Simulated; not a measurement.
# What HF and r²SCAN cost for CH4AlLiSe

CH4AlLiSe has 8 atoms, and is taken here as neutral and with spin multiplicity 1. A run at the r²SCAN-D4/def2-SVP level (93 basis functions) finished in 1.8 s, on 2 threads of an Arm Neoverse V1. Every run below took under ten seconds.

Neighbour distances include: Al–Se 2.25 Å, C–Se 2.20 Å, Li–Se 2.53 Å, Al–C 1.94 Å. Single points, computed with an electronic-structure code. Each run used 2 threads of an Arm Neoverse V1.

| Method | Basis | Energy (hartree) | Wall time | Notes |
| --- | --- | --- | --- | --- |
| r²SCAN-D4 | def2-SVP (93 functions) | −2691.49088 | 1.8 s | no search from other starts |
| HF | STO-3G (41 functions) | −2659.62659 | 0.20 s |  |

No ratio is drawn from the two times, since the runs differ in settings.

The r²SCAN-D4/def2-SVP run was launched with `dft run input.yaml --threads 2 --pin off --max-ram 4350MiB --events-out events.jsonl --progress --plain --runs-dir runs`.

Each time is the wall time of a single run on a shared host, where other jobs can slow it. The program was a development build of December 2026, and later builds may differ in speed. Unless noted, its times include a search for a lower state from other starts. The results hold for the settings shown, and need not be converged.
